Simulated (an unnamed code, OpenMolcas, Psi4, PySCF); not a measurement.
Timings for NO2F: PBE, CCSD(T) and more

NO2F has 4 atoms, and is taken here with a charge of +1 and with spin multiplicity 2. A run at the CCSD(T)/cc-pVTZ level (120 basis functions) finished in 98 s in the unnamed code, on 1 thread of an Arm Neoverse V2.

Neighbour distances: N–F 1.44 Å, N–O 1.17 Å. Single points, run with the unnamed code. Settings: unrestricted.

Method    Basis                    Energy (hartree)  Correlation energy (hartree)  Wall time  Hardware                   Notes
BLYP      cc-pVTZ (120 functions)  −304.53651        –                             19 s       1 thread, Arm Neoverse V2
PBE       cc-pVTZ (120 functions)  −304.26974        –                             20 s       1 thread, Arm Neoverse V2
r²SCAN    cc-pVTZ (120 functions)  −304.40727        –                             66 s       1 thread, Arm Neoverse V2
HF        cc-pVTZ (120 functions)  −303.10234        –                             12 s       1 thread, Arm Neoverse V2
B3LYP     cc-pVTZ (120 functions)  −304.51714        –                             14 s       1 thread, Arm Neoverse V2
PBE0      cc-pVTZ (120 functions)  −304.21323        –                             18 s       1 thread, Arm Neoverse V2
ωB97M-V   cc-pVTZ (120 functions)  −304.43657        –                             1.9 min    1 thread, Arm Neoverse V2
B2PLYP    cc-pVTZ (120 functions)  −304.31360        –                             42 s       1 thread, Arm Neoverse V2  4 frozen orbitals
MP2       cc-pVTZ (120 functions)  −303.92652        −0.82419                      12 s       1 thread, Arm Neoverse V2  4 frozen orbitals
RPA@PBE   cc-pVTZ (120 functions)  −304.38336        −1.43219                      30 s       1 thread, Arm Neoverse V2  4 frozen orbitals
CCSD(T)   cc-pVTZ (120 functions)  −303.99738        −0.89504                      98 s       1 thread, Arm Neoverse V2  4 frozen orbitals
CCSDT     STO-3G (20 functions)    −299.14962        −0.20272                      6.6 s      1 thread, Arm Neoverse V1  4 frozen orbitals
CCSDT(Q)  STO-3G (20 functions)    −299.15057        −0.20367                      12 s       1 thread, Arm Neoverse V1  4 frozen orbitals
full CI   STO-3G (20 functions)    −299.16058        –                             99 s       1 thread, Arm Neoverse V1  4 frozen orbitals

No ratio to PBE/cc-pVTZ is drawn for the higher levels, because of different hardware or settings or searches for a lower state. ⟨S²⟩ of the unrestricted determinant reaches 1.05, against 0.75 for a pure spin state. MP2/cc-pVTZ gives 92 % of the correlation energy of CCSD(T)/cc-pVTZ.

The geometry is the same as above. Single points, computed with Psi4 1.11. Settings: cc-pVTZ (120 functions); unrestricted.

Method      Energy (hartree)  Correlation energy (hartree)  Notes
PBE         −304.26974        –                             also forces
r²SCAN      −304.40727        –
HF          −303.04865        –                             also forces
B3LYP       −304.51714        –
DSD-PBEP86  −304.08694        –                             4 frozen orbitals; density fitting for correlation
MP2         −303.96383        −0.91518                      4 frozen orbitals
MP3         −303.93664        −0.88799                      4 frozen orbitals

No ratio to PBE is drawn for the higher levels, since the runs differ in hardware or settings. ⟨S²⟩ of the unrestricted determinant reaches 0.98, against 0.75 for a pure spin state.

The geometry is the same as above. Single points, computed with PySCF 2.14.0. Settings: unrestricted.

Method  Basis                    Energy (hartree)  Correlation energy (hartree)  Notes
PBE     cc-pVTZ (120 functions)  −304.26974        –
r²SCAN  cc-pVTZ (120 functions)  −304.40727        –
B3LYP   cc-pVTZ (120 functions)  −304.51714        –
B2PLYP  cc-pVTZ (120 functions)  −304.34053        –                             4 frozen orbitals
MP2     6-31G* (56 functions)    −303.62473        −0.70499

⟨S²⟩ of the unrestricted determinant reaches 0.98, against 0.75 for a pure spin state.

The geometry is the same as above. Single points, run with OpenMolcas 26.06. Settings: cc-pVTZ (120 functions); unrestricted. Hardware for each run: 1 thread of an Arm Neoverse V1.

Method  Energy (hartree)
PBE     −304.26974
r²SCAN  −304.40727
HF      −303.04865
B3LYP   −304.51714

⟨S²⟩ of the unrestricted determinant reaches 0.98, against 0.75 for a pure spin state.

The CCSD(T)/cc-pVTZ run was launched with:
    dft run job.yaml --threads 1 --pin off --max-ram 3480MiB --events-out events.jsonl --progress --plain --runs-dir runs

Each time is the wall time of a single run on a shared host, where other jobs can slow it. The unnamed code was a development build of December 2026, and later builds may differ in speed. Unless noted, its times include a search for a lower state from other starts. The results hold for the settings shown, and need not be converged.
